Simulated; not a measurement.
# CH4BrSiSn: results and run times by method

CH4BrSiSn has 8 atoms, and is taken here with a charge of +1 and with spin multiplicity 1. A run at the r²SCAN-D4/def2-SVP level (110 basis functions) needed 3.9 s, on 2 threads of an Arm Neoverse V1. Every run below took under ten seconds.

Neighbour distances include: Sn–Si 3.06 Å, Si–Br 2.25 Å, Si–C 1.93 Å, Sn–H 2.01 Å. Single points, computed with an electronic-structure code. Hardware for each run: 2 threads of an Arm Neoverse V1.

| Method | Basis | Energy (hartree) | Wall time | Notes |
| --- | --- | --- | --- | --- |
| r²SCAN-D4 | def2-SVP (110 functions) | −3117.71777 | 3.9 s | no search from other starts; core potential |
| HF | STO-3G (63 functions) | −8833.02859 | 1.1 s |  |

No cost ratio is given, since the runs differ in settings.

The r²SCAN-D4/def2-SVP run was launched with `dft run input.yaml --threads 2 --pin off --max-ram 4350MiB --events-out events.jsonl --progress --plain --runs-dir runs`.

Times are wall-clock times, each measured once on a host shared with other jobs, which makes it rough. The times of the program are those of a development build of December 2026. Unless noted, its times include a search for a lower state from other starts. Results belong to these settings; their convergence is not shown here.
